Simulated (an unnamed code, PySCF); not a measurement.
# The cost of calculations on C7H3N

C7H3N (SMILES C=C=C=CC#CC#N) has 11 atoms, and is taken here as neutral and with spin multiplicity 1. A run at the CCSD(T)/def2-SVP level (127 basis functions) needed 40 s in the unnamed code, on 2 threads of an Arm Neoverse V1.

Neighbour distances: C–N 1.15 Å, C–C 1.22 to 1.39 Å, C–H 1.08 Å. NMR calculations with field gradients and a triplet excitation, computed with PySCF 2.14.0 (with in-house routines). Settings: pcSseg-1 (151 functions); density fitting. Hardware for each run: 1 thread of an Intel Xeon Platinum 8488C (Sapphire Rapids).
- BP86: mean C shielding 61.5 ppm, mean H shielding 25.67 ppm, HOMO–LUMO gap 2.64 eV
- PBE0: mean C shielding 64.0 ppm, mean H shielding 25.66 ppm, HOMO–LUMO gap 4.24 eV

Another geometry was used too. Neighbour distances: C–N 1.16 Å, C–C 1.22 to 1.41 Å, C–H 1.09 to 1.10 Å. Single points, computed with the unnamed code. Each one ran with 2 threads of an Arm Neoverse V1.
- MP2 (def2-TZVPP, 290 functions; 8 frozen orbitals): 13 s; energy −322.44907 hartree, correlation energy −1.24026 hartree
- CCSD(T) (def2-SVP, 127 functions; 8 frozen orbitals): 40 s; energy −321.96279 hartree, correlation energy −1.11577 hartree

No ratio is drawn from the two times, since the runs differ in settings.

Neighbour distances: C–N 1.15 Å, C–C 1.22 to 1.39 Å, C–H 1.08 Å. Single point, run with the unnamed code. Settings: def2-SVP (127 functions); no search from other starts. r²SCAN-D4 took 2.5 s on 2 threads of an Arm Neoverse V1. Result: energy −322.68963 hartree.

The CCSD(T)/def2-SVP run was launched with `dft run input.yaml --threads 2 --pin off --max-ram 4350MiB --events-out events.jsonl --progress --plain --runs-dir runs`.

Times are wall-clock times, each measured once on a shared host, where other jobs can slow it. The times of the unnamed code are those of a development build of December 2026. Unless noted, its times include a search for a lower state from other starts. Results belong to these settings; their convergence is not shown here.
